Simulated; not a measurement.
# What LDA and CCSD(T) cost for C3H10CuOP

C3H10CuOP (SMILES C[P+](C)(C)[Cu-][OH]) has 16 atoms, and is taken here as neutral and with spin multiplicity 1. A run at the CCSD(T)/def2-TZVPP level (370 basis functions) took 16 s, on one NVIDIA H100 GPU and 2 threads of an AMD EPYC 7R13 (Zen 3). Every run below took under a minute.

Neighbour distances include: Cu–P 2.15 Å, Cu–O 1.79 Å, C–P 1.82 Å, O–H 0.96 Å. Single points, run with an electronic-structure code. Hardware for each run: one NVIDIA H100 GPU and 2 threads of an AMD EPYC 7R13 (Zen 3).

| Method | Basis | Energy (hartree) | Correlation energy (hartree) | HOMO–LUMO gap (eV) | Dipole (D) | Wall time | Notes |
| --- | --- | --- | --- | --- | --- | --- | --- |
| LDA | def2-TZVPP (370 functions) | −2171.89975 | – | 3.76 | – | 2.6 s |  |
| BLYP-D4 | def2-TZVPP (370 functions) | −2177.63887 | – | 3.76 | – | 3.4 s |  |
| B97M-V | def2-TZVPP (370 functions) | −2177.15699 | – | 4.09 | – | 3.7 s |  |
| r²SCAN-D4 | def2-TZVPP (370 functions) | −2177.45991 | – | 4.19 | 6.93 | 4.0 s | also forces |
| HSE06-D4 | def2-TZVPP (370 functions) | −2176.98222 | – | 5.21 | – | 3.0 s |  |
| LC-ωPBE | def2-TZVPP (370 functions) | −2177.18013 | – | 10.75 | – | 4.2 s |  |
| PBE0-D4 | def2-TZVPP (370 functions) | −2177.00455 | – | 5.99 | – | 2.4 s |  |
| B2PLYP | def2-TZVPP (370 functions) | −2177.03321 | – | – | – | 5.0 s | 18 frozen orbitals |
| MP2 | def2-QZVPP (698 functions) | −2175.74715 | −1.60563 | – | – | 7.0 s | 18 frozen orbitals |
| RPA@PBE | def2-TZVPP (370 functions) | −2176.21675 | −2.24353 | – | – | 7.5 s | 18 frozen orbitals |
| CCSD(T) | def2-TZVPP (370 functions) | −2175.61740 | −1.53676 | – | – | 16 s | 18 frozen orbitals |

No ratio to LDA/def2-TZVPP is drawn for the higher levels, because of different settings or a GPU on a shared host.

The CCSD(T)/def2-TZVPP run was launched with `dft run in.yaml --threads 2 --pin off --events-out ev --progress --plain --max-ram 22528MiB --backend cuda --devices 0, --max-vram 18GiB`.

Each time is the wall time of a single run on a host shared with other jobs, which makes it rough. Other jobs may have used the GPU too. The program was a development build of December 2026, and later builds may differ in speed. Unless noted, its times include a search for a lower state from other starts. The results hold for the settings shown, and need not be converged.
